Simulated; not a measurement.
# What r²SCAN and CCSD(T) cost for C3H4BrFO

C3H4BrFO (SMILES FC1(Br)COC1) has 10 atoms, and is taken here as neutral and with spin multiplicity 1. A run at the CCSD(T)/def2-SVP level (122 basis functions) needed 32 s, on 2 threads of an Arm Neoverse V2. Every run below took under a minute.

Neighbour distances include: C–Br 1.96 Å, C–F 1.35 Å, C–O 1.44 Å, C–C 1.53 Å. Single points, run with an electronic-structure code. Each one ran with 2 threads of an Arm Neoverse V2.
- MP2 (def2-TZVPP, 259 functions; 14 frozen orbitals): 9.3 s; energy −2863.96337 hartree, correlation energy −1.24974 hartree
- CCSD(T) (def2-SVP, 122 functions; 14 frozen orbitals): 32 s; energy −2863.11017 hartree, correlation energy −1.06204 hartree

No ratio is drawn from the two times, since the runs differ in settings.

Another geometry was used too. Neighbour distances include: C–Br 1.95 Å, C–F 1.35 Å, C–O 1.43 Å, C–C 1.53 Å. Single point, computed with an electronic-structure code. Settings: def2-SVP (122 functions); no search from other starts. r²SCAN-D4 took 2.7 s on 2 threads of an Arm Neoverse V2. Result: energy −2865.20716 hartree, HOMO–LUMO gap 5.39 eV.

The CCSD(T)/def2-SVP run was launched with `dft run input.yaml --threads 2 --pin off --max-ram 5220MiB --events-out events.jsonl --progress --plain --runs-dir runs`.

Times are wall-clock times, each measured once on a host shared with other jobs, which makes it rough. The times of the program are those of a development build of December 2026. Unless noted, its times include a search for a lower state from other starts. Results belong to these settings; their convergence is not shown here.
